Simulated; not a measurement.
YRu3B2: results and run times by method

The system is a crystal of composition YRu3B2. A relaxation of cell and atoms at the r²SCAN level (6 atoms, 12×12×12 k mesh) took 2.5 min, on 1 thread of an Arm Neoverse V2.

Starting cell: 6 atoms, space group P6/mmm, edges of 5.479, 5.479 and 3.023 Å, angles of 90°, 90° and 120°, 13.10 Å³ per atom. Relaxations of cell and atoms, run with an electronic-structure code. Settings: no spin polarisation. Each one ran with 1 thread of an Arm Neoverse V2.

Method  Basis        k mesh    Relaxed volume (Å³/atom)  Gap (eV)  Wall time
PBE     PAW, 420 eV  9×9×12    13.24                     none      70 s
r²SCAN  PAW, 500 eV  12×12×12  13.07                     none      2.5 min

No ratio is drawn from the two times, since the runs differ in settings.

The r²SCAN run was launched with:
    dft run input.yaml --threads 1 --pin off --max-ram 2560MiB --backend cpu --events-out ev --progress --plain --runs-dir out

Each time is the wall time of a single run on a shared host, where other jobs can slow it. The times of the program are those of a development build of December 2026. Results belong to these settings; their convergence is not shown here.
